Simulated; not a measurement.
# How long does RPA@PBE take for Pd3O3?

Pd3O3 has 6 atoms, and is taken here with a charge of −1 and with spin multiplicity 2. A run at the RPA@PBE/def2-TZVPD level (240 basis functions) needed 39 s, on 4 threads of an Intel Xeon at 2.5 GHz, building on an earlier run.

Neighbour distances: Pd–Pd 2.53 to 2.64 Å, Pd–O 1.92 to 1.96 Å. Single points, run with an electronic-structure code. Settings: unrestricted; no search from other starts. Each run used 4 threads of an Intel Xeon at 2.5 GHz.

| Method | Basis | Energy (hartree) | Correlation energy (hartree) | Wall time | Notes |
| --- | --- | --- | --- | --- | --- |
| PBE-D4 | def2-TZVPD (240 functions) | −609.43940 | – | 29 s | core potential; started from an earlier run; also forces |
| r²SCAN-D4 | def2-TZVPD (240 functions) | −609.60635 | – | 29 s | core potential; started from an earlier run |
| HF | STO-3G (96 functions) | −14889.59383 | – | 40 s |  |
| BHLYP-D4 | def2-TZVPD (240 functions) | −608.99239 | – | 87 s | core potential; started from an earlier run |
| HSE06-D4 | def2-TZVPD (240 functions) | −609.23052 | – | 41 s | core potential; started from an earlier run |
| PBE0-D4 | def2-TZVPD (240 functions) | −609.24115 | – | 64 s | core potential; started from an earlier run |
| PBE-QIDH | def2-TZVPD (240 functions) | −608.75200 | – | 69 s | 3 frozen orbitals; core potential; started from an earlier run |
| MP2 | def2-TZVPD (240 functions) | −607.83518 | −2.13630 | 77 s | 3 frozen orbitals; core potential; started from an earlier run |
| RPA@PBE | def2-TZVPD (240 functions) | −608.71396 | −3.31874 | 39 s | 3 frozen orbitals; core potential; started from an earlier run |

No ratio to PBE-D4/def2-TZVPD is drawn for the higher levels, since the runs differ in settings. The highest filled level lies above zero in at least one run, where the extra charge is then held only by the finite basis. ⟨S²⟩ of the unrestricted determinant reaches 3.84, against 0.75 for a pure spin state.

The RPA@PBE/def2-TZVPD run was launched with `dft run in.yaml --threads 4 --pin off --events-out ev --progress --plain --max-ram 4787MiB`.

Times are wall-clock times, each measured once on a shared host, where other jobs can slow it. The program was a development build of December 2026, and later builds may differ in speed. Results belong to these settings; their convergence is not shown here.
